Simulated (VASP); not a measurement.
# Be31C17: results and run times by method

The system is a supercell of composition Be31C17 with a charge of −1 per cell. A run at the PBE0 level (48 atoms, 1×1×1 k mesh) finished in 2.6 min in VASP, on one NVIDIA H100 GPU and 1 MPI rank on an AMD EPYC 7R13 (Zen 3). Every run below took under five minutes.

Cell: 48 atoms, edges of 7.497 Å, angles of 109.5°, 6.76 Å³ per atom. Single point with forces, stress, populations and field gradients, run with VASP 6.6.1. Settings: plane waves to 520 eV with PAW (Be, C); a 1×1×1 k mesh; spin-polarised; total moment held. PBE0 (PRECFOCK = Fast) took 2.6 min on one NVIDIA H100 GPU and 1 MPI rank on an AMD EPYC 7R13 (Zen 3). Result: largest force 0.094 eV/Å, net moment 1.00 μB.

The time of PBE0 includes a first step with PBE, which took 46 s.

Another structure of this composition: 48 atoms, edges of 7.393 Å, angles of 109.5°, 6.48 Å³ per atom. Single point with forces, stress, populations and fields on a grid, computed with VASP 6.6.1. Settings: plane waves to 520 eV with PAW (Be, C); a 1×1×1 shifted k mesh; spin-polarised; total moment held. LDA took 2.1 min with 1 MPI rank on an AMD EPYC 9R45 (Zen 5). Result: largest force 0.043 eV/Å, net moment 1.00 μB.

A busy host probably lengthened the run of LDA.

Each step of the PBE0 run was launched with `mpirun -np 1 vasp_std > vasp.out`.

Each time is the wall time of a single run on a host shared with other jobs, which makes it rough. Other jobs may have used the GPU too. The 1×1×1 mesh is coarse, and a denser one would cost more. The results hold for the settings shown, and need not be converged.
